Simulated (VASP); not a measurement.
# How long does r²SCAN take for Na?

The system is a crystal of composition Na. A run at the r²SCAN level (8 atoms, 4×4×4 k mesh) needed 5.7 min in VASP, with 1 MPI rank on an Intel Xeon Platinum 8488C (Sapphire Rapids). Every run below took under ten minutes.

Cell: 8 atoms, space group Pm-3n, edges of 6.697 Å, angles of 90°, 37.54 Å³ per atom. Single points, computed with VASP 6.6.1. Settings: plane waves to 520 eV with PAW (Na_pv); a 4×4×4 k mesh; no spin polarisation.

| Method | Gap (eV) | Pressure (GPa) | Wall time | Hardware | Notes |
| --- | --- | --- | --- | --- | --- |
| PBE | none | −0.1 | 1.8 min | 1 MPI rank, AMD EPYC 7R13 (Zen 3) |  |
| PBEsol | none | −1.0 | 2.1 min | 1 MPI rank, Intel Xeon Platinum 8488C (Sapphire Rapids) | also fields on a grid |
| r²SCAN | none | 0.1 | 5.7 min | 1 MPI rank, Intel Xeon Platinum 8488C (Sapphire Rapids) |  |

No ratio to PBE is drawn for r²SCAN, since the runs differ in hardware and settings. The time of r²SCAN includes a first step with PBE, which took 54 s.

Each step of the r²SCAN run was launched with `mpirun -np 1 vasp_std > vasp.out`.

Times are wall-clock times, each measured once on a shared host, where other jobs can slow it. The results hold for the settings shown, and need not be converged.
